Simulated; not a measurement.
# What PBE and CCSD(T) cost for MgSi2

MgSi2 has 3 atoms, and is taken here as neutral and with spin multiplicity 1. A run at the CCSD(T)/def2-TZVPP level (116 basis functions) finished in 2.9 s, on 2 threads of an Arm Neoverse V2, building on an earlier run. Every run below took under ten seconds.

Neighbour distances: Si–Si 2.19 Å, Mg–Si 2.50 Å. Single points, computed with an electronic-structure code. Settings: no search from other starts; started from an earlier run. Each run used 2 threads of an Arm Neoverse V2.

| Method | Basis | Energy (hartree) | Correlation energy (hartree) | HOMO–LUMO gap (eV) | Wall time | Notes |
| --- | --- | --- | --- | --- | --- | --- |
| PBE-D4 | def2-TZVP (106 functions) | −778.58861 | – | 0.80 | 0.85 s |  |
| r²SCAN-D4 | def2-TZVP (106 functions) | −778.90995 | – | 0.99 | 1.9 s |  |
| B3LYP-D4 | def2-TZVP (106 functions) | −779.05190 | – | 1.91 | 1.1 s |  |
| HSE06-D4 | def2-TZVP (106 functions) | −778.62961 | – | 1.48 | 1.1 s |  |
| ωB97M-V | def2-TZVP (106 functions) | −778.94269 | – | 5.63 | 3.8 s |  |
| MP2 | def2-TZVP (106 functions) | −777.79096 | −0.41145 | – | 0.60 s | 11 frozen orbitals |
| RPA@PBE | def2-TZVP (106 functions) | −778.02562 | −0.67581 | – | 1.6 s | 11 frozen orbitals |
| CCSD(T) | def2-TZVPP (116 functions) | −777.83956 | −0.46002 | – | 2.9 s | 11 frozen orbitals |

No ratio to PBE-D4/def2-TZVP is drawn for the higher levels, because of different settings or a start from an earlier run.

The CCSD(T)/def2-TZVPP run was launched with `dft run in.yaml --threads 2 --pin off --events-out ev --progress --plain --max-ram 4352MiB`.

Times are wall-clock times, each measured once on a shared host, where other jobs can slow it. The times of the program are those of a development build of December 2026. The results hold for the settings shown, and need not be converged.
